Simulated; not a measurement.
# Timings for SiH3SO: PBE, CCSD(T) and more

SiH3SO has 6 atoms, and is taken here with a charge of +1 and with spin multiplicity 1. A run at the CCSD(T)/def2-TZVPP level (157 basis functions) took 13 s, on 2 threads of an AMD EPYC 7R13 (Zen 3).

Neighbour distances include: Si–S 2.26 Å, S–O 1.60 Å, S–H 1.36 Å, Si–H 1.53 Å. Single points, run with an electronic-structure code. Settings: def2-TZVPP (157 functions). Each run used 2 threads of an AMD EPYC 7R13 (Zen 3).
- PBE-D4: 1.1 s; energy −764.02157 hartree
- r²SCAN-D4: 2.0 s; energy −764.31640 hartree
- B3LYP-D4: 1.7 s; energy −764.45764 hartree
- PBE0-D4: 1.5 s; energy −764.07258 hartree, HOMO–LUMO gap 4.55 eV
- ωB97M-V: 4.3 s; energy −764.34662 hartree
- CCSD(T) (11 frozen orbitals): 13 s; energy −763.36085 hartree, correlation energy −0.57056 hartree

On like hardware and at like settings, r²SCAN-D4 took about 1.7 times as long as PBE-D4, ωB97M-V about 3.7 times and CCSD(T) about 11 times.

The CCSD(T) run was launched with `dft run in.yaml --threads 2 --pin off --events-out ev --progress --plain --max-ram 4352MiB`.

Times are wall-clock times, each measured once on a shared host, where other jobs can slow it. The times of the program are those of a development build of December 2026. Unless noted, its times include a search for a lower state from other starts. The results hold for the settings shown, and need not be converged.
